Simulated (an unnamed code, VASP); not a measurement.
# Timings for KScS2: PBE and r²SCAN

The system is a crystal of composition KScS2. A run at the r²SCAN level (4 atoms, 6×6×4 k mesh) took 2.7 min in VASP, with 1 MPI rank on an Intel Xeon 6975P-C (Granite Rapids).

Starting cell: 4 atoms, space group P-4m2, edges of 4.127, 4.127 and 7.294 Å, angles of 90°, 31.06 Å³ per atom. Relaxation of cell and atoms, computed with the unnamed code. Further output: fields on a grid. Settings: plane waves to 420 eV with PAW; a 6×6×4 k mesh; no spin polarisation; PBE. Result: relaxed volume 31.05 Å³/atom, gap 2.62 eV.

Another cell: 4 atoms, space group P-4m2, edges of 4.119, 4.119 and 7.320 Å, angles of 90°, 31.05 Å³ per atom. Single point with forces and stress, run with VASP 6.6.1. Settings: plane waves to 520 eV with PAW (K_sv, S, Sc_sv); a 6×6×4 k mesh; no spin polarisation. r²SCAN took 2.7 min with 1 MPI rank on an Intel Xeon 6975P-C (Granite Rapids). Result: gap 2.93 eV, pressure −0.3 GPa.

The time of r²SCAN includes a first step with PBE, which took 42 s.

Each step of the r²SCAN run was launched with `mpirun -np 1 vasp_std > vasp.out`.

Each time is the wall time of a single run on a host shared with other jobs, which makes it rough. The unnamed code was a development build of December 2026. Gaps are read on the k mesh, which can miss the band edges. Results belong to these settings; their convergence is not shown here.
